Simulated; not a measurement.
# How long does r²SCAN take for CdS?

The system is a crystal of composition CdS. A run at the r²SCAN level (8 atoms, 6×6×6 k mesh) took 2.0 min, on 1 thread of an Arm Neoverse V1, building on an earlier run. Every run below took under five minutes.

Cell: 8 atoms, space group I-43m, edges of 7.002 Å, angles of 109.5°, 33.03 Å³ per atom. Single points, computed with an electronic-structure code. Settings: no spin polarisation. Hardware for each run: 1 thread of an Arm Neoverse V1.
- PBE (plane waves to 420 eV with PAW; 2×2×2 mesh; also forces and stress): 2.3 s; gap 1.49 eV, pressure 0.0 GPa, largest force 0.019 eV/Å
- r²SCAN (plane waves to 500 eV with PAW; 6×6×6 mesh; started from an earlier run; also bands on a path): 2.0 min; gap 1.95 eV

No ratio is drawn from the two times, since the runs differ in settings.

The r²SCAN run was launched with `dft run input.yaml --threads 1 --pin off --max-ram 2560MiB --backend cpu --events-out ev --progress --plain --runs-dir out`.

Each time is the wall time of a single run on a host shared with other jobs, which makes it rough. The times of the program are those of a development build of December 2026. Gaps are read on the k mesh, which can miss the band edges. Results belong to these settings; their convergence is not shown here.
